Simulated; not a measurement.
# Ti8O15: results and run times by method

The system is a supercell of composition Ti8O15 with a charge of +2 per cell. A run at the HSE06 level (23 atoms, 1×1×1 shifted k mesh) needed 16 s, on 8 threads of an Arm Neoverse V2, building on an earlier run. Every run below took under a minute.

Cell: 23 atoms, edges of 7.597, 7.597 and 5.545 Å, angles of 110°, 110° and 90°, 12.17 Å³ per atom. Single points with forces, run with an electronic-structure code. Settings: a 1×1×1 shifted k mesh; no spin polarisation. Hardware for each run: 8 threads of an Arm Neoverse V2.

| Method | Basis | Gap (eV) | Largest force (eV/Å) | Wall time | Notes |
| --- | --- | --- | --- | --- | --- |
| PBE | PAW (an earlier set), 550 eV | 3.03 | 0.015 | 2.3 s |  |
| r²SCAN | PAW (an earlier set), 500 eV | 3.38 | 0.168 | 3.2 s |  |
| HSE06 | PAW (an earlier set), 420 eV | 4.62 | 0.439 | 16 s | started from an earlier run; also populations and analysis of states |

No ratio to PBE is drawn for r²SCAN or HSE06, since the runs differ in settings.

The HSE06 run was launched with `dft run input.yaml --threads 8 --pin off --max-ram 18841MiB --backend cpu --events-out ev --progress --plain --runs-dir out`.

Times are wall-clock times, each measured once on a shared host, where other jobs can slow it. The program was a development build of December 2026, and later builds may differ in speed. Gaps lie between the cell's highest filled and lowest empty level on the k mesh. The 1×1×1 mesh is coarse, and a denser one would cost more. Results belong to these settings; their convergence is not shown here.
